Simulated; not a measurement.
# The cost of calculations on GaAlAs2

The system is a periodic cell of composition GaAlAs2. A run at the HSE06 level (96 atoms, 1×1×1 k mesh) needed 1.7 min, on one NVIDIA GB300 GPU and 8 threads of an Arm Neoverse V2. Every run below took under five minutes.

Cell: 96 atoms, space group P1, edges of 11.974, 13.849 and 13.164 Å, angles of 90°, 22.74 Å³ per atom. Single point with forces, populations and analysis of states, run with an electronic-structure code. Settings: plane waves to 420 eV with PAW; a 1×1×1 k mesh; no spin polarisation. HSE06 took 1.7 min on one NVIDIA GB300 GPU and 8 threads of an Arm Neoverse V2. Result: gap 1.87 eV, largest force 0.108 eV/Å.

Starting cell: 96 atoms, space group P1, edges of 11.990, 13.844 and 13.149 Å, angles of 90°, 22.74 Å³ per atom. Relaxation of the atoms and part of the cell, computed with an electronic-structure code. Further output: populations. Settings: plane waves to 420 eV with PAW; a 1×1×1 shifted k mesh; no spin polarisation; symmetry off. PBEsol took 12 s on one NVIDIA GB300 GPU and 8 threads of an Arm Neoverse V2. Result: relaxed volume 22.74 Å³/atom, gap 1.55 eV.

The HSE06 run was launched with `dft run in.yaml --threads 8 --pin off --max-ram 118750MiB --runs-dir r --events-out ev --progress --plain --backend cuda --devices 0,`.

Times are wall-clock times, each measured once on a host shared with other jobs, which makes it rough. Other jobs may have used the GPU too. The times of the program are those of a development build of December 2026. Gaps are read on the k mesh, which can miss the band edges. The results hold for the settings shown, and need not be converged.
